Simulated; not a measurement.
# Si3H2 at 6 levels of theory: results, times and hardware

Si3H2 has 5 atoms, and is taken here with a charge of −1 and with spin multiplicity 2. A run at the CCSD(T)/def2-TZVPPD level (178 basis functions) needed 44 s, on 4 threads of an Arm Neoverse V1, building on an earlier run. Every run below took under a minute.

Neighbour distances: Si–Si 2.22 Å, Si–H 1.53 Å. Single points, run with an electronic-structure code. Settings: unrestricted; no search from other starts; started from an earlier run. Each one ran with 4 threads of an Arm Neoverse V1.
- PBE-D4 (def2-TZVPD, 147 functions; also forces): 2.0 s; energy −869.21346 hartree
- r²SCAN-D4 (def2-TZVPD, 147 functions): 4.8 s; energy −869.56361 hartree
- PBE0-D4 (def2-TZVPD, 147 functions): 3.3 s; energy −869.27971 hartree
- r²SCAN0-D4 (def2-TZVPD, 147 functions): 12 s; energy −869.54384 hartree
- r²SCANh-D4 (def2-TZVPD, 147 functions): 5.5 s; energy −869.55531 hartree
- CCSD(T) (def2-TZVPPD, 178 functions; 15 frozen orbitals): 44 s; energy −868.29129 hartree, correlation energy −0.40602 hartree

No ratio to PBE-D4/def2-TZVPD is drawn for the higher levels, since the runs differ in settings. ⟨S²⟩ of the unrestricted determinant reaches 1.28, against 0.75 for a pure spin state. The T1 diagnostic reaches 0.067, so coupled cluster is less dependable here than usual.

The CCSD(T)/def2-TZVPPD run was launched with `dft run in.yaml --threads 4 --pin off --events-out ev --progress --plain --max-ram 3916MiB`.

Times are wall-clock times, each measured once on a shared host, where other jobs can slow it. The program was a development build of December 2026, and later builds may differ in speed. The results hold for the settings shown, and need not be converged.
